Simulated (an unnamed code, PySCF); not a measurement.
CH4OSSi: results and run times by method

CH4OSSi (SMILES CS[Si]O) has 8 atoms, and is taken here as neutral and with spin multiplicity 1. A run at the CCSD(T)/def2-QZVPP level (374 basis functions) needed 31 s in the unnamed code, on one NVIDIA H100 GPU and 2 threads of an AMD EPYC 7R13 (Zen 3).

Neighbour distances include: Si–S 2.15 Å, C–S 1.81 Å, Si–O 1.65 Å, O–H 0.96 Å. Single points, computed with the unnamed code.

Method     Basis                       Energy (hartree)  Correlation energy (hartree)  HOMO–LUMO gap (eV)  Dipole (D)  Wall time  Hardware                                            Notes
PBE-D4     def2-TZVPP (202 functions)  −803.09547        –                             3.42                1.41        2.0 s      2 threads, AMD EPYC 7R13 (Zen 3)                    also forces
r²SCAN-D4  def2-TZVPP (202 functions)  −803.42524        –                             3.70                1.48        3.8 s      2 threads, AMD EPYC 7R13 (Zen 3)                    also forces
B3LYP-D4   def2-TZVPP (202 functions)  −803.59286        –                             4.89                1.38        4.1 s      2 threads, AMD EPYC 7R13 (Zen 3)                    also forces
PBE0-D4    def2-TZVPP (202 functions)  −803.15591        –                             5.24                –           2.6 s      2 threads, AMD EPYC 7R13 (Zen 3)
ωB97M-V    def2-TZVPP (202 functions)  −803.45875        –                             9.25                1.27        8.0 s      2 threads, AMD EPYC 7R13 (Zen 3)                    also forces
B2PLYP     def2-TZVPP (202 functions)  −803.20894        –                             –                   –           4.9 s      2 threads, AMD EPYC 7R13 (Zen 3)                    12 frozen orbitals
CCSD(T)    def2-TZVPP (202 functions)  −802.40525        −0.76458                      –                   –           15 s       1 × NVIDIA H100 + 2 threads, AMD EPYC 7R13 (Zen 3)  12 frozen orbitals
CCSD(T)    def2-QZVPP (374 functions)  −802.48227        −0.81596                      –                   –           31 s       1 × NVIDIA H100 + 2 threads, AMD EPYC 7R13 (Zen 3)  12 frozen orbitals

With matching settings and hardware, r²SCAN-D4/def2-TZVPP took about 1.9 times as long as PBE-D4/def2-TZVPP, and ωB97M-V/def2-TZVPP about 4.0 times. No ratio to PBE-D4/def2-TZVPP is drawn for some of the others, since the runs differ in hardware or settings.

Another geometry was used too. Neighbour distances include: Si–S 2.16 Å, C–S 1.81 Å, Si–O 1.65 Å, O–H 0.96 Å. The geometry need not be a minimum. Single points, computed with PySCF 2.14.0. Each one ran with 1 thread of an Arm Neoverse V2.

Method  Basis                    Energy (hartree)  Correlation energy (hartree)  HOMO–LUMO gap (eV)  Dipole (D)  Notes
N12-SX  pcseg-0 (52 functions)   −802.20298        –                             4.48                3.33        density fitting with cc-pvdz-jkfit
MP2     def2-SVP (84 functions)  −801.78998        −0.54216                      –                   –           12 frozen orbitals; density fitting with aug-cc-pvtz-jkfit

The CCSD(T)/def2-QZVPP run was launched with:
    dft run in.yaml --threads 2 --pin off --events-out ev --progress --plain --max-ram 32768MiB --backend cuda --devices 0, --max-vram 18GiB

Times are wall-clock times, each measured once on a shared host, where other jobs can slow it. Other jobs may have used the GPU too. The times of the unnamed code are those of a development build of December 2026. Unless noted, its times include a search for a lower state from other starts. The results hold for the settings shown, and need not be converged.
